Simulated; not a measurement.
The cost of calculations on C2H3BO2

C2H3BO2 has 8 atoms, and is taken here as neutral and with spin multiplicity 1. A run at the CCSD(T)/def2-TZVPP level (197 basis functions) needed 80 s, on 2 threads of an Arm Neoverse V2.

Neighbour distances include: C–O 1.18 to 1.41 Å, B–O 1.39 Å, C–C 1.52 Å, B–C 1.58 to 1.99 Å. Single points, run with an electronic-structure code. Each run used 2 threads of an Arm Neoverse V2.

Method     Basis                       Energy (hartree)  Correlation energy (hartree)  HOMO–LUMO gap (eV)  Dipole (D)  Wall time  Notes
LDA        def2-TZVPP (197 functions)  −251.38133        –                             4.75                –           1.1 s
revPBE-D4  def2-TZVPP (197 functions)  −253.38530        –                             4.88                –           1.9 s
B97M-V     def2-TZVPP (197 functions)  −253.41005        –                             5.62                –           9.5 s
r²SCAN-D4  def2-TZVPP (197 functions)  −253.30702        –                             5.52                3.09        4.8 s      also forces
HSE06-D4   def2-TZVPP (197 functions)  −253.14467        –                             6.65                –           3.0 s
PBE0-D4    def2-TZVPP (197 functions)  −253.15755        –                             7.45                –           2.6 s
ωB97X-V    def2-TZVPP (197 functions)  −253.36336        –                             12.11               –           7.5 s
B2PLYP     def2-TZVPP (197 functions)  −253.25304        –                             –                   –           4.9 s      5 frozen orbitals
MP2        def2-QZVPP (375 functions)  −252.96531        −0.93137                      –                   –           19 s       5 frozen orbitals
RPA@PBE    def2-TZVPP (197 functions)  −253.32651        −1.36073                      –                   –           5.5 s      5 frozen orbitals
CCSD(T)    def2-TZVPP (197 functions)  −252.94550        −0.92284                      –                   –           80 s       5 frozen orbitals

At the same numerical settings on the same kind of machine, B2PLYP/def2-TZVPP took about 4.4 times as long as LDA/def2-TZVPP, RPA@PBE/def2-TZVPP about 5.0 times and CCSD(T)/def2-TZVPP about 73 times. No ratio to LDA/def2-TZVPP is drawn for r²SCAN-D4/def2-TZVPP or MP2/def2-QZVPP, since the runs differ in settings.

The CCSD(T)/def2-TZVPP run was launched with:
    dft run in.yaml --threads 2 --pin off --events-out ev --progress --plain --max-ram 4352MiB

Times are wall-clock times, each measured once on a shared host, where other jobs can slow it. The program was a development build of December 2026, and later builds may differ in speed. Unless noted, its times include a search for a lower state from other starts. Results belong to these settings; their convergence is not shown here.
